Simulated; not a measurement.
# How long does CCSD(T) take for SnN4H8?

SnN4H8 has 13 atoms, and is taken here with a charge of +1 and with spin multiplicity 2. A run at the CCSD(T)/def2-TZVPP level (286 basis functions) took 80 s, on one NVIDIA H100 GPU and 2 threads of an AMD EPYC 7R13 (Zen 3). Every run below took under five minutes.

Neighbour distances: Sn–N 2.02 Å, N–H 1.01 Å. Single points, run with an electronic-structure code. Settings: unrestricted; core potential. Hardware for each run: one NVIDIA H100 GPU and 2 threads of an AMD EPYC 7R13 (Zen 3).

| Method | Basis | Energy (hartree) | Correlation energy (hartree) | Wall time | Notes |
| --- | --- | --- | --- | --- | --- |
| PBE-D4 | def2-TZVPP (286 functions) | −437.70024 | – | 15 s |  |
| r²SCAN-D4 | def2-TZVPP (286 functions) | −437.91817 | – | 17 s |  |
| B3LYP-D4 | def2-TZVPP (286 functions) | −438.03867 | – | 18 s |  |
| PBE0-D4 | def2-TZVPP (286 functions) | −437.69928 | – | 20 s |  |
| ωB97M-V | def2-TZVPP (286 functions) | −437.78739 | – | 31 s |  |
| B2PLYP | def2-TZVPP (286 functions) | −437.55315 | – | 37 s | 8 frozen orbitals |
| MP2 | def2-QZVPP (550 functions) | −437.07596 | −1.41935 | 36 s | 8 frozen orbitals |
| CCSD(T) | def2-TZVPP (286 functions) | −436.87002 | −1.22678 | 80 s | 8 frozen orbitals |

No ratio to PBE-D4/def2-TZVPP is drawn for the higher levels, because of different settings or searches for a lower state.

The CCSD(T)/def2-TZVPP run was launched with `dft run in.yaml --threads 2 --pin off --events-out ev --progress --plain --max-ram 32768MiB --backend cuda --devices 0, --max-vram 18GiB`.

Each time is the wall time of a single run on a shared host, where other jobs can slow it. Other jobs may have used the GPU too. The program was a development build of December 2026, and later builds may differ in speed. Unless noted, its times include a search for a lower state from other starts. The results hold for the settings shown, and need not be converged.
